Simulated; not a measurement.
# What HF and r²SCAN cost for InSiNH6

InSiNH6 (SMILES [SiH2]=[NH+][InH3-]) has 9 atoms, and is taken here as neutral and with spin multiplicity 1. A run at the r²SCAN-D4/def2-SVP level (88 basis functions) finished in 1.6 s, on 2 threads of an Arm Neoverse V2. Every run below took under ten seconds.

Neighbour distances include: In–N 2.34 Å, Si–N 1.63 Å, In–H 1.70 Å, Si–H 1.45 to 1.46 Å. Single points, computed with an electronic-structure code. Each run used 2 threads of an Arm Neoverse V2.

| Method | Basis | Energy (hartree) | HOMO–LUMO gap (eV) | Wall time | Notes |
| --- | --- | --- | --- | --- | --- |
| r²SCAN-D4 | def2-SVP (88 functions) | −537.78586 | 2.53 | 1.6 s | no search from other starts; core potential |
| HF | STO-3G (47 functions) | −6025.63899 | – | 0.34 s |  |

No ratio is drawn from the two times, since the runs differ in settings.

The r²SCAN-D4/def2-SVP run was launched with `dft run input.yaml --threads 2 --pin off --max-ram 4350MiB --events-out events.jsonl --progress --plain --runs-dir runs`.

Each time is the wall time of a single run on a host shared with other jobs, which makes it rough. The program was a development build of December 2026, and later builds may differ in speed. Unless noted, its times include a search for a lower state from other starts. Results belong to these settings; their convergence is not shown here.
